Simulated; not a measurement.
# What PBEsol and HSE06 cost for Cd2TeSe

The system is a periodic cell of composition Cd2TeSe. A run at the HSE06 level (128 atoms, 1×1×1 k mesh) finished in 6.2 min, on one NVIDIA GB200 GPU and 8 threads of an Arm Neoverse V2.

Cell: 128 atoms, space group P1, edges of 17.773 Å, angles of 60°, 31.01 Å³ per atom. Single point with forces, populations and analysis of states, computed with an electronic-structure code. Settings: plane waves to 420 eV with PAW; a 1×1×1 k mesh; no spin polarisation. HSE06 took 6.2 min on one NVIDIA GB200 GPU and 8 threads of an Arm Neoverse V2. Result: gap 1.41 eV, largest force 0.072 eV/Å.

Starting cell: 128 atoms, space group P1, edges of 17.776 Å, angles of 60°, 31.03 Å³ per atom. Relaxation of the atoms and part of the cell, computed with an electronic-structure code. Further output: populations. Settings: plane waves to 420 eV with PAW; a 1×1×1 shifted k mesh; no spin polarisation. PBEsol took 11 s on one NVIDIA GB200 GPU and 8 threads of an Arm Neoverse V2. Result: relaxed volume 31.01 Å³/atom, gap 1.39 eV.

The HSE06 run was launched with `dft run in.yaml --threads 8 --pin off --max-ram 118750MiB --runs-dir r --events-out ev --progress --plain --backend cuda --devices 0, --max-vram 170GiB`.

Each time is the wall time of a single run on a host shared with other jobs, which makes it rough. Other jobs may have used the GPU too. The program was a development build of December 2026, and later builds may differ in speed. Gaps are read on the k mesh, which can miss the band edges. The results hold for the settings shown, and need not be converged.
